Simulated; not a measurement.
# The cost of calculations on CH3AlMgN

CH3AlMgN has 7 atoms, and is taken here as neutral and with spin multiplicity 2. A run at the r²SCAN-D4/def2-SVP level (79 basis functions) finished in 8.7 s, on 1 thread of an Arm Neoverse N1. Every run below took under ten seconds.

Neighbour distances include: Mg–Al 2.79 Å, Al–N 1.90 Å, Mg–C 2.24 Å, C–N 1.17 Å. Single points, computed with an electronic-structure code. Settings: unrestricted. Hardware for each run: 1 thread of an Arm Neoverse N1.

| Method | Basis | Energy (hartree) | Wall time | Notes |
| --- | --- | --- | --- | --- |
| r²SCAN-D4 | def2-SVP (79 functions) | −536.80545 | 8.7 s | no search from other starts |
| HF | STO-3G (31 functions) | −528.95334 | 0.79 s |  |

No cost ratio is given, since the runs differ in settings.

The r²SCAN-D4/def2-SVP run was launched with `dft run input.yaml --threads 1 --pin off --max-ram 2610MiB --events-out events.jsonl --progress --plain --runs-dir runs`.

Times are wall-clock times, each measured once on a host shared with other jobs, which makes it rough. The program was a development build of December 2026, and later builds may differ in speed. Unless noted, its times include a search for a lower state from other starts. The results hold for the settings shown, and need not be converged.
